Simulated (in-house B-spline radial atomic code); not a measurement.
[The picture that belongs here is missing.]

System: the Np³¹⁺ ion, configuration 1s1 2s2 2p6 3s2 3p6 3d10 4s2 4p6 4d10 4f14 5s2 5p1 (open shells shared over both j by 2j + 1). Computed with an in-house B-spline radial code: Dirac-Hartree-Fock, average of configuration, Fermi nucleus, basis-set limit.

The plot shows the radial probability densities P² (large components) of 5p3/2 and 1s.

> What does the plot show?

1s: outer maximum at 0.00795 bohr, ⟨r⟩ = 0.0134 bohr, 0 nodes, eigenvalue −122.2 keV; 5p3/2: outer maximum at 0.651 bohr, ⟨r⟩ = 0.656 bohr, 3 nodes, eigenvalue −981.7 eV.

Run time: the calculation behind this took 1 s on one thread (processor not recorded).
